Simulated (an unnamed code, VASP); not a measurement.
# What PBE and r²SCAN cost for Tl

The system is a crystal of composition Tl. A run at the r²SCAN level (3 atoms, 6×6×6 k mesh) needed 25 min in VASP, with 1 MPI rank on an Intel Xeon Platinum 8375C (Ice Lake).

Cell: 3 atoms, space group R-3m, edges of 8.493 Å, angles of 24.2°, 30.18 Å³ per atom. Single points with forces and stress, run with VASP 6.6.1. Settings: no spin polarisation.

| Method | Basis | k mesh | Gap (eV) | Pressure (GPa) | Largest force (eV/Å) | Wall time | Hardware | Notes |
| --- | --- | --- | --- | --- | --- | --- | --- | --- |
| PBE | PAW (Tl_d), 520 eV | 6×6×6 | none | 1.0 | 0.036 | 2.5 min | 1 MPI rank, AMD EPYC 9R45 (Zen 5) | also fields on a grid |
| PBEsol | PAW (Tl_d), 500 eV | 11×11×11 | none | −1.7 | 0.006 | 21 min | 1 MPI rank, Intel Xeon (Emerald Rapids) |  |
| r²SCAN | PAW (Tl_d), 520 eV | 6×6×6 | none | −0.3 | 0.010 | 25 min | 1 MPI rank, Intel Xeon Platinum 8375C (Ice Lake) | also fields on a grid |

No ratio to PBE is drawn for r²SCAN, since the runs differ in hardware and settings. The time of r²SCAN includes a first step with PBE, which took 6.1 min.

Starting cell: 3 atoms, space group R-3m, edges of 7.302 Å, angles of 22.9°, 17.31 Å³ per atom. Relaxation of cell and atoms, run with the unnamed code. Settings: plane waves to 500 eV with PAW; a 6×6×6 k mesh; no spin polarisation; r²SCAN. Result: relaxed volume 29.86 Å³/atom, no gap.

Each step of the r²SCAN (VASP) run was launched with `mpirun -np 1 vasp_std > vasp.out`.

Each time is the wall time of a single run on a shared host, where other jobs can slow it. The unnamed code was a development build of December 2026. The results hold for the settings shown, and need not be converged.
